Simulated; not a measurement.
# How long does RPA@PBE take for In7?

In7 has 7 atoms, and is taken here with a charge of +1 and with spin multiplicity 1. A run at the RPA@PBE/def2-SVP level (182 basis functions) finished in 4.5 s, on 4 threads of an AMD EPYC 9R45 (Zen 5), building on an earlier run.

Neighbour distances: In–In 2.94 to 3.22 Å. Single points, computed with an electronic-structure code. Settings: no search from other starts; core potential; started from an earlier run. Hardware for each run: 4 threads of an AMD EPYC 9R45 (Zen 5).

| Method | Basis | Energy (hartree) | Correlation energy (hartree) | HOMO–LUMO gap (eV) | Wall time | Notes |
| --- | --- | --- | --- | --- | --- | --- |
| PBE-D4 | def2-SVP (182 functions) | −1331.01897 | – | 1.21 | 1.3 s |  |
| r²SCAN-D4 | def2-TZVP (350 functions) | −1331.49665 | – | 1.37 | 7.0 s | also forces |
| PBE0-D4 | def2-SVP (182 functions) | −1330.97799 | – | 2.23 | 3.0 s |  |
| MP2 | def2-SVP (182 functions) | −1325.06135 | −0.66240 | – | 3.4 s | 28 frozen orbitals |
| RPA@PBE | def2-SVP (182 functions) | −1325.30306 | −0.98949 | – | 4.5 s | 28 frozen orbitals |

No ratio to PBE-D4/def2-SVP is drawn for the higher levels, because of different settings or a start from an earlier run.

The RPA@PBE/def2-SVP run was launched with `dft run in.yaml --threads 4 --pin off --events-out ev --progress --plain --max-ram 4787MiB`.

Each time is the wall time of a single run on a host shared with other jobs, which makes it rough. The times of the program are those of a development build of December 2026. The results hold for the settings shown, and need not be converged.
